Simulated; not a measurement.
# Timings for MgSiH3S: HF and r²SCAN

MgSiH3S (SMILES [SiH2+][Mg][SH]) has 6 atoms, and is taken here with a charge of +1 and with spin multiplicity 1. A run at the r²SCAN-D4/def2-SVP level (69 basis functions) took 4.5 s, on 1 thread of an Intel Xeon at 2.5 GHz (Skylake/Cascade Lake). Every run below took under ten seconds.

Neighbour distances: Mg–S 2.27 Å, Mg–Si 2.75 Å, S–H 1.33 Å, Si–H 1.49 Å. Single points, computed with an electronic-structure code. Hardware for each run: 1 thread of an Intel Xeon at 2.5 GHz (Skylake/Cascade Lake).

| Method | Basis | Energy (hartree) | Wall time | Notes |
| --- | --- | --- | --- | --- |
| r²SCAN-D4 | def2-SVP (69 functions) | −888.91135 | 4.5 s | no search from other starts |
| HF | STO-3G (30 functions) | −877.48043 | 0.70 s |  |

No cost ratio is given, since the runs differ in settings.

The r²SCAN-D4/def2-SVP run was launched with `dft run input.yaml --threads 1 --pin off --max-ram 2610MiB --events-out events.jsonl --progress --plain --runs-dir runs`.

Times are wall-clock times, each measured once on a host shared with other jobs, which makes it rough. The program was a development build of December 2026, and later builds may differ in speed. Unless noted, its times include a search for a lower state from other starts. Results belong to these settings; their convergence is not shown here.
